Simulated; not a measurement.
# The cost of calculations on Ga47CN48

The system is a supercell of composition Ga47CN48 with a charge of −1 per cell. A run at the HSE06 level (96 atoms, 1×1×1 shifted k mesh) needed 38 s, on one NVIDIA H100 GPU and 4 threads of an AMD EPYC 7R13 (Zen 3), building on an earlier run. Every run below took under a minute.

Cell: 96 atoms, edges of 11.150, 11.150 and 10.487 Å, angles of 90°, 90° and 120°, 11.76 Å³ per atom. Single points with forces, run with an electronic-structure code. Settings: no spin polarisation. Each one ran with one NVIDIA H100 GPU and 4 threads of an AMD EPYC 7R13 (Zen 3).

| Method | Basis | k mesh | Gap (eV) | Largest force (eV/Å) | Wall time | Notes |
| --- | --- | --- | --- | --- | --- | --- |
| PBE | PAW (an earlier set), 420 eV | 2×2×2 shifted | 0.74 | 0.188 | 16 s | started from an earlier run; also populations and analysis of states |
| r²SCAN | PAW (an earlier set), 500 eV | 1×1×1 shifted | 1.31 | 0.470 | 8.3 s |  |
| HSE06 | PAW (an earlier set), 420 eV | 1×1×1 shifted | 1.81 | 0.872 | 38 s | started from an earlier run; also populations and analysis of states |

No ratio to PBE is drawn for r²SCAN or HSE06, since the runs differ in settings.

Each time is the wall time of a single run on a host shared with other jobs, which makes it rough. Other jobs may have used the GPU too. The program was a development build of December 2026, and later builds may differ in speed. Gaps lie between the cell's highest filled and lowest empty level on the k mesh. The results hold for the settings shown, and need not be converged.
